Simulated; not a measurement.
# How long does CCSD(T) take for CH2AlGe?

CH2AlGe (SMILES [CH]1=[Ge][AlH]1) has 5 atoms, and is taken here as neutral and with spin multiplicity 2. A run at the CCSD(T)/def2-SVP level (74 basis functions) took 14 s, on 1 thread of an Arm Neoverse V2.

Neighbour distances include: Al–Ge 2.51 Å, Ge–C 1.85 Å, Al–C 1.88 Å, Al–H 1.58 Å. Single points, computed with an electronic-structure code. Settings: unrestricted. Hardware for each run: 1 thread of an Arm Neoverse V2.
- PBE0 (def2-TZVPD, 152 functions; also forces): 14 s; energy −2358.25681 hartree, dipole 0.86 D
- MP2 (def2-TZVPP, 149 functions; 15 frozen orbitals): 21 s; energy −2356.71020 hartree, correlation energy −0.45328 hartree
- CCSD(T) (def2-SVP, 74 functions; 15 frozen orbitals): 14 s; energy −2356.29552 hartree, correlation energy −0.43297 hartree

No ratio to PBE0/def2-TZVPD is drawn for MP2/def2-TZVPP or CCSD(T)/def2-SVP, since the runs differ in settings.

Another geometry was used too. Neighbour distances include: Al–Ge 2.45 Å, Ge–C 1.88 Å, Al–C 1.94 Å, Al–H 1.59 Å. Single point, computed with an electronic-structure code. Settings: def2-SVP (74 functions); unrestricted; no search from other starts. r²SCAN-D4 took 4.8 s on 1 thread of an Arm Neoverse V2. Result: energy −2358.23700 hartree.

The CCSD(T)/def2-SVP run was launched with `dft run input.yaml --threads 1 --pin off --max-ram 2610MiB --events-out events.jsonl --progress --plain --runs-dir runs`.

Times are wall-clock times, each measured once on a host shared with other jobs, which makes it rough. The program was a development build of December 2026, and later builds may differ in speed. Unless noted, its times include a search for a lower state from other starts. The results hold for the settings shown, and need not be converged.
